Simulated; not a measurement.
What BLYP and CCSD(T) cost for C2H8OSi

C2H8OSi (SMILES CO[SiH2]C) has 12 atoms, and is taken here as neutral and with spin multiplicity 1. A run at the CCSD(T)/def2-TZVPP level (247 basis functions) took 1.7 min, on 4 threads of an Arm Neoverse V2. Every run below took under five minutes.

Neighbour distances include: Si–O 1.65 Å, Si–C 1.86 Å, C–O 1.41 Å, Si–H 1.48 to 1.49 Å. Single points, computed with an electronic-structure code. Hardware for each run: 4 threads of an Arm Neoverse V2.

Method     Basis                       Energy (hartree)  Correlation energy (hartree)  HOMO–LUMO gap (eV)  Dipole (D)  Wall time  Notes
BLYP-D4    def2-TZVPP (247 functions)  −445.79890        –                             6.47                –           1.7 s
revPBE-D4  def2-TZVPP (247 functions)  −445.76056        –                             6.51                –           1.7 s
B97M-V     def2-TZVPP (247 functions)  −445.75750        –                             7.12                –           7.5 s
r²SCAN-D4  def2-TZVPP (247 functions)  −445.73787        –                             7.23                1.44        4.0 s      also forces
BHLYP-D4   def2-TZVPP (247 functions)  −445.77552        –                             11.04               –           2.4 s
HSE06-D4   def2-TZVPP (247 functions)  −445.53622        –                             8.04                –           2.6 s
PBE0-D4    def2-TZVPP (247 functions)  −445.55218        –                             8.82                –           2.2 s
B2PLYP     def2-TZVPP (247 functions)  −445.60398        –                             –                   –           4.1 s      8 frozen orbitals
MP2        def2-QZVPP (481 functions)  −445.09528        −0.77075                      –                   –           18 s       8 frozen orbitals
RPA@PBE    def2-TZVPP (247 functions)  −445.48286        −1.22395                      –                   –           4.1 s      8 frozen orbitals
CCSD(T)    def2-TZVPP (247 functions)  −445.10044        −0.79306                      –                   –           1.7 min    8 frozen orbitals

On like hardware and at like settings, B2PLYP/def2-TZVPP took about 2.4 times as long as BLYP-D4/def2-TZVPP, RPA@PBE/def2-TZVPP about 2.4 times and CCSD(T)/def2-TZVPP about 59 times. No ratio to BLYP-D4/def2-TZVPP is drawn for r²SCAN-D4/def2-TZVPP or MP2/def2-QZVPP, since the runs differ in settings.

Neighbour distances at the start include: Si–O 1.62 Å, Si–C 1.89 Å, C–O 1.39 Å, Si–H 1.47 Å. Geometry optimisations, computed with an electronic-structure code. Settings: def2-SVP (100 functions); no search from other starts.

Method     Energy (hartree)  HOMO–LUMO gap (eV)  Dipole (D)  Wall time  Hardware
r²SCAN-D4  −445.44612        7.36                0.31        12 s       4 threads, Arm Neoverse V1
PBE0-D4    −445.26549        9.08                0.33        17 s       2 threads, Intel Xeon Platinum 8375C (Ice Lake)

No ratio is drawn from the two times, since the runs differ in hardware.

The CCSD(T)/def2-TZVPP run was launched with:
    dft run in.yaml --threads 4 --pin off --events-out ev --progress --plain --max-ram 10444MiB

Each time is the wall time of a single run on a shared host, where other jobs can slow it. The times of the program are those of a development build of December 2026. Unless noted, its times include a search for a lower state from other starts. Results belong to these settings; their convergence is not shown here.
